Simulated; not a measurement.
# Si96C95Sb at 2 levels of theory: results, times and hardware

The system is a supercell of composition Si96C95Sb. A run at the HSE06 level (192 atoms, 1×1×1 shifted k mesh) needed 3.0 min, on one NVIDIA GB200 GPU and 8 threads of an Arm Neoverse V2. Every run below took under five minutes.

Cell: 192 atoms, edges of 12.312, 15.994 and 10.076 Å, angles of 90°, 10.33 Å³ per atom. Single point with forces, populations and analysis of states, computed with an electronic-structure code. Settings: plane waves to 420 eV with PAW; a 1×1×1 shifted k mesh; spin-polarised; symmetry off. HSE06 took 3.0 min on one NVIDIA GB200 GPU and 8 threads of an Arm Neoverse V2. Result: largest force 0.222 eV/Å.

At one k point in this cell, the results of HSE06 may be off.

Starting cell: 192 atoms, edges of 12.312, 15.994 and 10.076 Å, angles of 90°, 10.33 Å³ per atom. Its atoms' positions may differ from those above. Relaxation of the atoms, run with an electronic-structure code. Further output: populations. Settings: plane waves to 420 eV with PAW; a 1×1×1 shifted k mesh; spin-polarised; symmetry off. PBEsol took 13 s on one NVIDIA GB200 GPU and 8 threads of an Arm Neoverse V2. Result: gap 0.10 eV, net moment 0.99 μB.

The HSE06 run was launched with `dft run in.yaml --threads 8 --pin off --max-ram 118750MiB --runs-dir r --events-out ev --progress --plain --backend cuda --devices 0, --max-vram 170GiB`.

Times are wall-clock times, each measured once on a shared host, where other jobs can slow it. Other jobs may have used the GPU too. The program was a development build of December 2026, and later builds may differ in speed. With spin, its times can include a search for a lower state. Gaps lie between the cell's highest filled and lowest empty level on the k mesh. Results belong to these settings; their convergence is not shown here.
